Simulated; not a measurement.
# How long does CCSD(T) take for CFSiSn?

CFSiSn (SMILES F[C]1=[Si]=[Sn-]1) has 4 atoms, and is taken here with a charge of −1 and with spin multiplicity 1. A run at the CCSD(T)/def2-SVPD level (99 basis functions) finished in 39 s, on 1 thread of an AMD EPYC (Zen 3).

Neighbour distances: Sn–Si 2.67 Å, Sn–C 2.11 Å, Si–C 1.80 Å, C–F 1.38 Å. Single points, computed with an electronic-structure code. Settings: core potential. Each one ran with 1 thread of an AMD EPYC (Zen 3).

| Method | Basis | Energy (hartree) | Correlation energy (hartree) | Wall time | Notes |
| --- | --- | --- | --- | --- | --- |
| MP2 | def2-TZVPPD (181 functions) | −640.44559 | −0.84797 | 23 s | 11 frozen orbitals |
| CCSD(T) | def2-SVPD (99 functions) | −639.91120 | −0.58203 | 39 s | 11 frozen orbitals |

No ratio is drawn from the two times, since the runs differ in settings.

Another geometry was used too. Neighbour distances: Sn–Si 2.56 Å, Sn–C 2.06 Å, Si–C 1.81 Å, C–F 1.45 Å. Single point, computed with an electronic-structure code. Settings: def2-SVPD (99 functions); no search from other starts; core potential. r²SCAN-D4 took 6.0 s on 1 thread of an AMD EPYC (Zen 3). Result: energy −641.52221 hartree, HOMO–LUMO gap 2.12 eV.

The highest filled level lies above zero in at least one run, where the extra charge is then held only by the finite basis.

The CCSD(T)/def2-SVPD run was launched with `dft run input.yaml --threads 1 --pin off --max-ram 2610MiB --events-out events.jsonl --progress --plain --runs-dir runs`.

Each time is the wall time of a single run on a shared host, where other jobs can slow it. The program was a development build of December 2026, and later builds may differ in speed. Unless noted, its times include a search for a lower state from other starts. The results hold for the settings shown, and need not be converged.
